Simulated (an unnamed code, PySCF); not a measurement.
# Si2H6O: results and run times by method

Si2H6O (SMILES O[SiH2][SiH3]) has 9 atoms, and is taken here as neutral and with spin multiplicity 3, which need not be its ground state. A run at the ωB97/def2-TZVP level (141 basis functions) took 15 s in the unnamed code, on 2 threads of an AMD EPYC 7R13 (Zen 3).

Neighbour distances: Si–Si 2.35 Å, Si–O 1.65 Å, Si–H 1.48 to 1.49 Å, O–H 0.96 Å. Single point, run with the unnamed code. Settings: def2-TZVP (141 functions); unrestricted. ωB97 took 15 s on 2 threads of an AMD EPYC 7R13 (Zen 3). Result: energy −657.65770 hartree.

The geometry is the same as above. Single point, run with PySCF 2.14.0. Settings: 6-311++G(2d,2p) (157 functions); unrestricted; PBE. Result: energy −657.31535 hartree, dipole 1.61 D.

The ωB97/def2-TZVP run was launched with `dft run in.yaml --threads 2 --pin off --events-out ev --progress --plain --max-ram 22528MiB --backend cpu`.

Times are wall-clock times, each measured once on a shared host, where other jobs can slow it. The unnamed code was a development build of December 2026, and later builds may differ in speed. Unless noted, its times include a search for a lower state from other starts. The results hold for the settings shown, and need not be converged.
